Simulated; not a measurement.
# CH8ClNSi2: results and run times by method

CH8ClNSi2 has 13 atoms, and is taken here with a charge of −1 and with spin multiplicity 2. A run at the PBE0-D3(BJ)/aug-pcseg-2 level (426 basis functions) finished in 2.4 min, on 4 threads of an Arm Neoverse V1.

Neighbour distances include: Si–Cl 2.06 Å, Si–N 1.72 Å, Si–C 1.88 Å, C–N 1.46 Å. Single points, computed with an electronic-structure code. Settings: unrestricted. Each run used 4 threads of an Arm Neoverse V1.

| Method | Basis | Energy (hartree) | Wall time | Notes |
| --- | --- | --- | --- | --- |
| PBEsol-D3(BJ) | STO-3G (45 functions) | −1120.89379 | 0.90 s |  |
| PBE0-D3(BJ) | aug-pcseg-2 (426 functions) | −1136.49963 | 2.4 min | density fitting |

No ratio is drawn from the two times, since the runs differ in settings.

The PBE0-D3(BJ)/aug-pcseg-2 run was launched with `dft run in.yaml --threads 4 --pin off --events-out ev --progress --plain --max-ram 10444MiB`.

Times are wall-clock times, each measured once on a shared host, where other jobs can slow it. The times of the program are those of a development build of December 2026. Unless noted, its times include a search for a lower state from other starts. The results hold for the settings shown, and need not be converged.
